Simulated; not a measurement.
# CuGaNH4S at 2 levels of theory: results, times and hardware

CuGaNH4S (SMILES [NH3+][GaH][S][Cu]) has 8 atoms, and is taken here with a charge of +1 and with spin multiplicity 1. A run at the r²SCAN-D4/def2-SVP level (115 basis functions) finished in 2.3 s, on 2 threads of an Intel Xeon Platinum 8488C (Sapphire Rapids).

Neighbour distances include: Ga–S 2.15 Å, Cu–S 2.16 Å, Ga–N 2.20 Å, Ga–H 1.56 Å. Single points, computed with an electronic-structure code. Each run used 2 threads of an Intel Xeon Platinum 8488C (Sapphire Rapids).
- r²SCAN-D4 (def2-SVP, 115 functions; no search from other starts): 2.3 s; energy −4019.84817 hartree, HOMO–LUMO gap 3.03 eV
- HF (STO-3G, 54 functions): 6.0 s; energy −3970.39283 hartree

No ratio is drawn from the two times, since the runs differ in settings.

The r²SCAN-D4/def2-SVP run was launched with `dft run input.yaml --threads 2 --pin off --max-ram 4350MiB --events-out events.jsonl --progress --plain --runs-dir runs`.

Each time is the wall time of a single run on a host shared with other jobs, which makes it rough. The times of the program are those of a development build of December 2026. Unless noted, its times include a search for a lower state from other starts. Results belong to these settings; their convergence is not shown here.
